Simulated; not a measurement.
# Timings for RuAl31O48: PBE, HSE06 and more

The system is a supercell of composition RuAl31O48 with a charge of −1 per cell. A run at the HSE06 level (80 atoms, 1×1×1 k mesh) needed 71 s, on 8 threads of an Intel Xeon Platinum 8259CL (Cascade Lake), building on an earlier run. Every run below took under five minutes.

Cell: 80 atoms, edges of 10.361 Å, angles of 55.3°, 8.76 Å³ per atom. Single points with forces, computed with an electronic-structure code. Settings: a 1×1×1 k mesh; no spin polarisation. Each one ran with 8 threads of an Intel Xeon Platinum 8259CL (Cascade Lake).

| Method | Basis | Gap (eV) | Largest force (eV/Å) | Wall time | Notes |
| --- | --- | --- | --- | --- | --- |
| PBE | PAW (an earlier set), 420 eV | 2.56 | 0.022 | 4.7 s | started from an earlier run |
| r²SCAN | PAW (an earlier set), 500 eV | 3.33 | 0.180 | 11 s |  |
| HSE06 | PAW (an earlier set), 420 eV | 4.49 | 0.163 | 71 s | started from an earlier run; also populations and analysis of states |

No ratio to PBE is drawn for r²SCAN or HSE06, since the runs differ in settings. From PBE to HSE06 the gap goes from 2.56 to 4.49 eV.

The HSE06 run was launched with `dft run input.yaml --threads 8 --pin off --max-ram 19783MiB --backend cpu --events-out ev --progress --plain --runs-dir out`.

Times are wall-clock times, each measured once on a host shared with other jobs, which makes it rough. The program was a development build of December 2026, and later builds may differ in speed. Gaps lie between the cell's highest filled and lowest empty level on the k mesh. The 1×1×1 mesh is coarse, and a denser one would cost more. Results belong to these settings; their convergence is not shown here.
